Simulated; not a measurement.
# What PBE and CCSD(T) cost for V2O4

V2O4 has 6 atoms, and is taken here with a charge of +1 and with spin multiplicity 2. A run at the CCSD(T)/def2-SVP level (118 basis functions) finished in 2.6 min, on 4 threads of an Arm Neoverse V2, building on an earlier run. Every run below took under five minutes.

Neighbour distances: V–V 2.88 Å, V–O 1.67 to 1.93 Å, O–O 1.37 to 1.38 Å. Single points, computed with an electronic-structure code. Settings: unrestricted; no search from other starts; started from an earlier run. Hardware for each run: 4 threads of an Arm Neoverse V2.

| Method | Basis | Energy (hartree) | Correlation energy (hartree) | Wall time | Notes |
| --- | --- | --- | --- | --- | --- |
| PBE-D4 | def2-TZVP (214 functions) | −2187.99021 | – | 8.0 s | also forces |
| revPBE-D4 | def2-TZVP (214 functions) | −2188.45576 | – | 8.0 s |  |
| r²SCAN-D4 | def2-TZVP (214 functions) | −2188.51967 | – | 20 s |  |
| PBE0-D4 | def2-TZVP (214 functions) | −2187.95568 | – | 31 s |  |
| r²SCAN0-D4 | def2-TZVP (214 functions) | −2188.37056 | – | 60 s |  |
| ωB97M-V | def2-TZVP (214 functions) | −2188.46983 | – | 1.8 min |  |
| MP2 | def2-TZVP (214 functions) | −2186.62752 | −1.60813 | 22 s | 14 frozen orbitals |
| CCSD(T) | def2-SVP (118 functions) | −2185.71138 | −1.31572 | 2.6 min | 14 frozen orbitals |

No ratio to PBE-D4/def2-TZVP is drawn for the higher levels, since the runs differ in settings. ⟨S²⟩ of the unrestricted determinant reaches 2.79, against 0.75 for a pure spin state.

The CCSD(T)/def2-SVP run was launched with `dft run in.yaml --threads 4 --pin off --events-out ev --progress --plain --max-ram 4787MiB`.

Each time is the wall time of a single run on a shared host, where other jobs can slow it. The program was a development build of December 2026, and later builds may differ in speed. Results belong to these settings; their convergence is not shown here.
